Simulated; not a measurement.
What PBE and CCSD(T) cost for PNH

PNH has 3 atoms, and is taken here with a charge of +1 and with spin multiplicity 5, which need not be its ground state. A run at the CCSD(T)/def2-QZVPP level (157 basis functions) finished in 11 s, on 4 threads of an Arm Neoverse V1.

Neighbour distances: P–N 1.80 Å, P–H 1.43 Å. Single points, run with an electronic-structure code. Settings: unrestricted.

Method    Basis                       Energy (hartree)  Correlation energy (hartree)  Wall time  Hardware                                            Notes
PBE       cc-pVDZ (37 functions)      −395.90576        –                             0.51 s     1 thread, AMD EPYC 7R13 (Zen 3)
r²SCAN    cc-pVDZ (37 functions)      −396.07978        –                             1.3 s      1 thread, AMD EPYC 7R13 (Zen 3)                     also forces
HF        cc-pVDZ (37 functions)      −395.31428        –                             0.30 s     1 thread, AMD EPYC 7R13 (Zen 3)
B3LYP     cc-pVDZ (37 functions)      −396.14682        –                             0.66 s     1 thread, AMD EPYC 7R13 (Zen 3)
ωB97M-V   cc-pVDZ (37 functions)      −396.08749        –                             3.0 s      1 thread, AMD EPYC 7R13 (Zen 3)                     also forces
ωB97X-V   cc-pVDZ (37 functions)      −396.04934        –                             2.4 s      1 thread, AMD EPYC 7R13 (Zen 3)
B2PLYP    cc-pVDZ (37 functions)      −395.95157        –                             0.78 s     1 thread, AMD EPYC 7R13 (Zen 3)                     6 frozen orbitals
RPA@PBE   cc-pVDZ (37 functions)      −395.63173        −0.34256                      0.79 s     1 thread, AMD EPYC 7R13 (Zen 3)                     6 frozen orbitals
CCSD(T)   cc-pVDZ (37 functions)      −395.52082        −0.20654                      1.9 s      1 thread, AMD EPYC 7R13 (Zen 3)                     6 frozen orbitals; also forces
CCSD(T)   def2-QZVPP (157 functions)  −395.62491        −0.27201                      11 s       4 threads, Arm Neoverse V1                          6 frozen orbitals
CCSDT(Q)  cc-pVDZ (37 functions)      −395.52255        −0.20827                      9.0 s      1 thread, AMD EPYC 7R13 (Zen 3)                     6 frozen orbitals
CCSDTQ    cc-pVDZ (37 functions)      −395.52258        −0.20830                      36 s       1 × NVIDIA H100 + 2 threads, AMD EPYC 7R13 (Zen 3)  6 frozen orbitals

No ratio to PBE/cc-pVDZ is drawn for the higher levels, because of different hardware or settings or searches for a lower state. CCSDTQ/cc-pVDZ lies 1.76 millihartree below CCSD(T)/cc-pVDZ.

The CCSD(T)/def2-QZVPP run was launched with:
    dft run in.yaml --threads 4 --pin off --events-out ev --progress --plain --max-ram 9574MiB

Times are wall-clock times, each measured once on a host shared with other jobs, which makes it rough. Other jobs may have used the GPU too. The times of the program are those of a development build of December 2026. Unless noted, its times include a search for a lower state from other starts. Results belong to these settings; their convergence is not shown here.
